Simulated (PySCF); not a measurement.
[The picture that belongs here is missing.]

*CH₄Si, SMILES `C=[SiH2]`. Electrostatic potential on the surface of electron density 0.001 a.u.*

Method: M06-2X/6-31+G*; geometry: GFN2-xTB; program: PySCF.

### Where are the extremes of the potential on the surface?

Highest: 0.77 V, 2.1 Å from H5 and likewise at its equivalents (next: 0.54 V, 1.3 Å from H4 and likewise at its equivalents). Lowest: −0.82 V, 2.2 Å from C1 (next: 0.20 V, 1.5 Å from H5 and likewise at its equivalents).

### What volume does the surface enclose, and what is the dipole moment?

About 80 Å³; the dipole moment is 0.8 D.

Cost: the PySCF run behind this (6 atoms in its input) took 11 s of wall time on one thread of AMD EPYC 7571. The host was shared with other jobs, which can slow a run.
